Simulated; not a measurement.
# The cost of calculations on Rh3Al

The system is a crystal of composition Rh3Al. A run at the r²SCAN level (4 atoms, 10×10×10 k mesh) took 14 s, on 1 thread of an Arm Neoverse V1.

Starting cell: 4 atoms, space group Pm-3m, edges of 3.770 Å, angles of 90°, 13.40 Å³ per atom. Relaxation of cell and atoms, run with an electronic-structure code. Settings: plane waves to 420 eV with PAW; a 5×5×5 k mesh; no spin polarisation. PBE took 4.9 s on 1 thread of an Arm Neoverse V1. Result: relaxed volume 14.03 Å³/atom, no gap.

Another cell: 4 atoms, space group Pm-3m, edges of 3.826 Å, angles of 90°, 14.01 Å³ per atom. Single point with forces and stress, computed with an electronic-structure code. Settings: plane waves to 500 eV with PAW; a 10×10×10 k mesh; no spin polarisation. r²SCAN took 14 s on 1 thread of an Arm Neoverse V1. Result: no gap, pressure −5.3 GPa.

The r²SCAN run was launched with `dft run input.yaml --threads 1 --pin off --max-ram 2560MiB --backend cpu --events-out ev --progress --plain --runs-dir out`.

Each time is the wall time of a single run on a shared host, where other jobs can slow it. The program was a development build of December 2026, and later builds may differ in speed. The results hold for the settings shown, and need not be converged.
